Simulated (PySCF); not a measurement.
# How long does PBE0 take for C5H13OPSi?

C5H13OPSi (SMILES C[SiH]1CC[PH](=O)CC1) has 21 atoms, and is taken here as neutral and with spin multiplicity 1. An NMR calculation at the PBE0/pcSseg-1 level (215 basis functions) took 81 s in PySCF, on 1 thread of an Arm Neoverse N1.

Neighbour distances include: P–O 1.50 Å, C–P 1.83 Å, Si–C 1.88 to 1.89 Å, C–C 1.53 Å. NMR calculations, computed with PySCF 2.14.0 (with in-house routines). Settings: pcSseg-1 (215 functions); density fitting. Hardware for each run: 1 thread of an Arm Neoverse N1.

| Method | Mean C shielding (ppm) | Mean H shielding (ppm) | HOMO–LUMO gap (eV) | Wall time | Notes |
| --- | --- | --- | --- | --- | --- |
| CAM-B3LYP | 169.1 | 29.76 | 10.43 | 98 s |  |
| PBE0 | 171.1 | 29.64 | 8.18 | 81 s | also field gradients |

No ratio is drawn from the two times, since the runs differ in settings.

Each time is the wall time of a single run on a host shared with other jobs, which makes it rough. Results belong to these settings; their convergence is not shown here.
